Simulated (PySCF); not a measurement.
# BH2F2: results and run times by method

BH2F2 (SMILES F[BH2-]F) has 5 atoms, and is taken here with a charge of −1 and with spin multiplicity 3, which need not be its ground state. A run at the CCSD(T)/STO-3G level (17 basis functions) took 1.1 s in PySCF, on 1 thread of an Arm Neoverse V2.

Neighbour distances: B–F 1.42 to 1.43 Å, B–H 1.22 to 1.23 Å. Single points, computed with PySCF 2.14.0. Settings: STO-3G (17 functions); unrestricted. Hardware for each run: 1 thread of an Arm Neoverse V2.

| Method | Energy (hartree) | Correlation energy (hartree) | Wall time | Notes |
| --- | --- | --- | --- | --- |
| PBE | −221.77210 | – | 4.8 s |  |
| SVWN5 | −220.40083 | – | 2.8 s |  |
| r²SCAN | −221.93865 | – | 8.4 s |  |
| B3LYP | −221.98963 | – | 6.3 s |  |
| M06-2X | −221.97126 | – | 9.0 s |  |
| B2PLYP | −221.68967 | – | 6.0 s | 3 frozen orbitals |
| MP2 | −221.05689 | −0.08773 | 0.70 s | 3 frozen orbitals |
| CCSD(T) | −221.11738 | −0.14821 | 1.1 s | 3 frozen orbitals |

With matching settings and hardware, r²SCAN took about 1.7 times as long as PBE, B3LYP about 1.3 times and B2PLYP about 1.2 times. No ratio to PBE is drawn for MP2 or CCSD(T), because of a very short run. The highest filled level lies above zero in at least one run, where the extra charge is then held only by the finite basis. MP2 gives 59 % of the correlation energy of CCSD(T).

The CCSD(T) run was launched with `OMP_NUM_THREADS=1 python run.py`.

Times are wall-clock times, each measured once on a shared host, where other jobs can slow it. The results hold for the settings shown, and need not be converged.
